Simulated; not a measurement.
# Timings for C2H6ClFSn: PBE, CCSD(T) and more

C2H6ClFSn (SMILES C[CH2][SnH]([F])[Cl]) has 11 atoms, and is taken here as neutral and with spin multiplicity 1. A run at the CCSD(T)/def2-TZVPP level (269 basis functions) needed 4.9 s, on one NVIDIA H100 GPU and 2 threads of an AMD EPYC 7R13 (Zen 3). Every run below took under a minute.

Neighbour distances include: Sn–Cl 2.32 Å, Sn–F 1.92 Å, Sn–C 2.13 Å, C–C 1.52 Å. Single points, computed with an electronic-structure code. Settings: core potential.

| Method | Basis | Energy (hartree) | Correlation energy (hartree) | HOMO–LUMO gap (eV) | Dipole (D) | Wall time | Hardware | Notes |
| --- | --- | --- | --- | --- | --- | --- | --- | --- |
| PBE-D4 | def2-TZVPP (269 functions) | −853.94131 | – | 5.44 | 3.65 | 4.2 s | 2 threads, AMD EPYC 7R13 (Zen 3) | also forces |
| r²SCAN-D4 | def2-TZVPP (269 functions) | −854.29817 | – | 6.02 | 3.78 | 7.5 s | 2 threads, AMD EPYC 7R13 (Zen 3) | also forces |
| B3LYP-D4 | def2-TZVPP (269 functions) | −854.44357 | – | 7.12 | 3.80 | 8.5 s | 2 threads, AMD EPYC 7R13 (Zen 3) | also forces |
| PBE0-D4 | def2-TZVPP (269 functions) | −854.00199 | – | 7.67 | – | 5.5 s | 2 threads, AMD EPYC 7R13 (Zen 3) |  |
| ωB97M-V | def2-TZVPP (269 functions) | −854.18993 | – | 11.76 | 3.78 | 19 s | 2 threads, AMD EPYC 7R13 (Zen 3) | also forces |
| B2PLYP | def2-TZVPP (269 functions) | −853.86592 | – | – | – | 11 s | 2 threads, AMD EPYC 7R13 (Zen 3) | 12 frozen orbitals |
| MP2 | def2-QZVPP (503 functions) | −853.10973 | −1.39947 | – | – | 3.7 s | 1 × NVIDIA H100 + 2 threads, AMD EPYC 7R13 (Zen 3) | 12 frozen orbitals |
| CCSD(T) | def2-TZVPP (269 functions) | −852.88091 | −1.19500 | – | – | 4.9 s | 1 × NVIDIA H100 + 2 threads, AMD EPYC 7R13 (Zen 3) | 12 frozen orbitals |

With matching settings and hardware, r²SCAN-D4/def2-TZVPP took about 1.8 times as long as PBE-D4/def2-TZVPP, and ωB97M-V/def2-TZVPP about 4.4 times. No ratio to PBE-D4/def2-TZVPP is drawn for some of the others, since the runs differ in hardware or settings.

Neighbour distances at the start include: Sn–Cl 2.37 Å, Sn–F 1.96 Å, Sn–C 2.17 Å, C–C 1.53 Å. Geometry optimisation, run with an electronic-structure code. Settings: def2-TZVP (216 functions); core potential. PBE0-D4 took 11 s on one NVIDIA H100 GPU and 2 threads of an AMD EPYC 7R13 (Zen 3). Result: energy −854.00010 hartree, dipole 3.82 D.

The CCSD(T)/def2-TZVPP run was launched with `dft run in.yaml --threads 2 --pin off --events-out ev --progress --plain --max-ram 22528MiB --backend cuda --devices 0, --max-vram 18GiB`.

Times are wall-clock times, each measured once on a shared host, where other jobs can slow it. Other jobs may have used the GPU too. The program was a development build of December 2026, and later builds may differ in speed. Unless noted, its times include a search for a lower state from other starts. The results hold for the settings shown, and need not be converged.
